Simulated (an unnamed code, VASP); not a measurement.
# The cost of calculations on Mg16Se13S3

The system is a periodic cell of composition Mg16Se13S3. A run at the HSE06 level (64 atoms, 1×1×1 k mesh) finished in 7.9 min in VASP, on one NVIDIA H100 GPU and 4 MPI ranks on an AMD EPYC 7R13 (Zen 3).

Cell: 64 atoms, space group P1, edges of 10.802 Å, angles of 90°, 19.69 Å³ per atom. Single points with forces and stress, computed with VASP 6.6.1. Settings: no spin polarisation.

| Method | Basis | k mesh | Gap (eV) | Pressure (GPa) | Largest force (eV/Å) | Wall time | Hardware | Notes |
| --- | --- | --- | --- | --- | --- | --- | --- | --- |
| PBEsol | PAW (Mg, S, Se), 520 eV | 1×1×1 shifted | 2.56 | 0.0 | 0.017 | 45 min | 1 MPI rank, AMD EPYC 7R13 (Zen 3) | symmetry off; also fields on a grid |
| r²SCAN | PAW (Mg, S, Se), 660 eV | 1×1×1 | 2.53 | 0.9 | 0.038 | 52 min | 1 MPI rank, virtual AMD Turin | also fields on a grid |
| HSE06 | PAW (Mg, S, Se), 520 eV | 1×1×1 | 2.75 | 0.6 | 0.034 | 7.9 min | 1 × NVIDIA H100 + 4 MPI ranks, AMD EPYC 7R13 (Zen 3) | PRECFOCK = Fast |

No ratio to PBEsol is drawn for r²SCAN or HSE06, since the runs differ in hardware and settings. The times of r²SCAN and HSE06 include a first step with PBE, which took 12 min and 2.2 min. A busy host probably lengthened the run of r²SCAN.

The cell is the same as above. Single points with forces, populations and analysis of states, run with the unnamed code. Settings: a 1×1×1 k mesh; no spin polarisation. Each run used one NVIDIA GB200 GPU and 8 threads of an Arm Neoverse V2.

| Method | Basis | Gap (eV) | Largest force (eV/Å) |
| --- | --- | --- | --- |
| r²SCAN | PAW, 500 eV | 2.57 | 0.034 |
| HSE06 | PAW, 420 eV | 2.78 | 0.030 |

Each step of the HSE06 (VASP) run was launched with `mpirun -np 4 vasp_gam > vasp.out`.

Each time is the wall time of a single run on a shared host, where other jobs can slow it. Other jobs may have used the GPU too. Gaps are read on the k mesh, which can miss the band edges. Results belong to these settings; their convergence is not shown here.
